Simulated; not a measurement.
CH3GaI at 11 levels of theory: results, times and hardware

CH3GaI (SMILES [CH3][Ga][I]) has 6 atoms, and is taken here as neutral and with spin multiplicity 2. A run at the CCSD(T)/def2-TZVPP level (171 basis functions) needed 3.7 min, on 4 threads of an Arm Neoverse V1. Every run below took under five minutes.

Neighbour distances: Ga–I 2.54 Å, Ga–C 2.00 Å, C–H 1.09 Å. Single points, run with an electronic-structure code. Settings: unrestricted; core potential. Hardware for each run: 4 threads of an Arm Neoverse V1.

Method      Basis                       Energy (hartree)  Correlation energy (hartree)  Dipole (D)  Wall time  Notes
BLYP-D4     def2-TZVPP (171 functions)  −2262.51969       –                             –           2.2 s
revPBE-D4   def2-TZVPP (171 functions)  −2262.41906       –                             –           2.3 s
B97M-V      def2-TZVPP (171 functions)  −2262.12857       –                             –           11 s
r²SCAN-D4   def2-TZVPP (171 functions)  −2262.59957       –                             2.48        6.0 s      also forces
HSE06-D4    def2-TZVPP (171 functions)  −2262.22724       –                             –           3.5 s
PBE0-D4     def2-TZVPP (171 functions)  −2262.23178       –                             –           3.2 s
r²SCANh-D4  def2-TZVPP (171 functions)  −2262.57759       –                             –           7.0 s
PBE-QIDH    def2-TZVPP (171 functions)  −2261.72955       –                             –           5.5 s      14 frozen orbitals
MP2         def2-QZVPP (318 functions)  −2260.92729       −1.30304                      –           16 s       14 frozen orbitals
RPA@PBE     def2-TZVPP (171 functions)  −2260.76541       −1.23499                      –           5.0 s      14 frozen orbitals
CCSD(T)     def2-TZVPP (171 functions)  −2260.46522       −0.88388                      –           3.7 min    14 frozen orbitals

No ratio to BLYP-D4/def2-TZVPP is drawn for the higher levels, because of different settings or searches for a lower state.

The CCSD(T)/def2-TZVPP run was launched with:
    dft run in.yaml --threads 4 --pin off --events-out ev --progress --plain --max-ram 10444MiB

Times are wall-clock times, each measured once on a host shared with other jobs, which makes it rough. The program was a development build of December 2026, and later builds may differ in speed. Unless noted, its times include a search for a lower state from other starts. The results hold for the settings shown, and need not be converged.
